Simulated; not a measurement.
# C6H8S: results and run times by method

C6H8S (SMILES C=CC(=C)C=CS) has 15 atoms, and is taken here as neutral and with spin multiplicity 1. A run at the CCSD(T)/def2-SVP level (142 basis functions) finished in 46 s, on 2 threads of an Arm Neoverse V2. Every run below took under a minute.

Neighbour distances: C–S 1.76 Å, C–C 1.34 to 1.47 Å, S–H 1.35 Å, C–H 1.09 to 1.10 Å. Single points, run with an electronic-structure code. Hardware for each run: 2 threads of an Arm Neoverse V2.

| Method | Basis | Energy (hartree) | Correlation energy (hartree) | Wall time | Notes |
| --- | --- | --- | --- | --- | --- |
| MP2 | def2-TZVPP (340 functions) | −630.57034 | −1.14519 | 18 s | 11 frozen orbitals |
| CCSD(T) | def2-SVP (142 functions) | −630.07259 | −1.04102 | 46 s | 11 frozen orbitals |

No cost ratio is given, since the runs differ in settings.

Another geometry was used too. Neighbour distances: C–S 1.76 Å, C–C 1.33 to 1.46 Å, S–H 1.33 Å, C–H 1.08 Å. Single point, computed with an electronic-structure code. Settings: def2-SVP (142 functions); no search from other starts. r²SCAN-D4 took 3.6 s on 2 threads of an Arm Neoverse V2. Result: energy −631.11198 hartree, HOMO–LUMO gap 3.64 eV.

The CCSD(T)/def2-SVP run was launched with `dft run input.yaml --threads 2 --pin off --max-ram 5220MiB --events-out events.jsonl --progress --plain --runs-dir runs`.

Each time is the wall time of a single run on a host shared with other jobs, which makes it rough. The times of the program are those of a development build of December 2026. Unless noted, its times include a search for a lower state from other starts. The results hold for the settings shown, and need not be converged.
